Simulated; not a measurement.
# CaSi63C64 at 3 levels of theory: results, times and hardware

The system is a supercell of composition CaSi63C64 with a charge of −2 per cell. A run at the HSE06 level (128 atoms, 1×1×1 shifted k mesh) took 25 s, on one NVIDIA H100 GPU and 4 threads of an AMD EPYC 7R13 (Zen 3), building on an earlier run.

Cell: 128 atoms, edges of 12.388 Å, angles of 60°, 10.50 Å³ per atom. Single points with forces, computed with an electronic-structure code. Settings: no spin polarisation. Each run used one NVIDIA H100 GPU and 4 threads of an AMD EPYC 7R13 (Zen 3).

| Method | Basis | k mesh | Gap (eV) | Largest force (eV/Å) | Wall time | Notes |
| --- | --- | --- | --- | --- | --- | --- |
| PBE | PAW (an earlier set), 420 eV | 2×2×2 shifted | 0.75 | 0.233 | 16 s | started from an earlier run; also populations and analysis of states |
| r²SCAN | PAW (an earlier set), 500 eV | 2×2×2 shifted | 1.04 | 0.241 | 13 s |  |
| HSE06 | PAW (an earlier set), 420 eV | 1×1×1 shifted | 1.65 | 0.187 | 25 s | started from an earlier run; also populations and analysis of states |

No ratio to PBE is drawn for r²SCAN or HSE06, since the runs differ in settings.

Times are wall-clock times, each measured once on a host shared with other jobs, which makes it rough. Other jobs may have used the GPU too. The program was a development build of December 2026, and later builds may differ in speed. Gaps lie between the cell's highest filled and lowest empty level on the k mesh. Results belong to these settings; their convergence is not shown here.
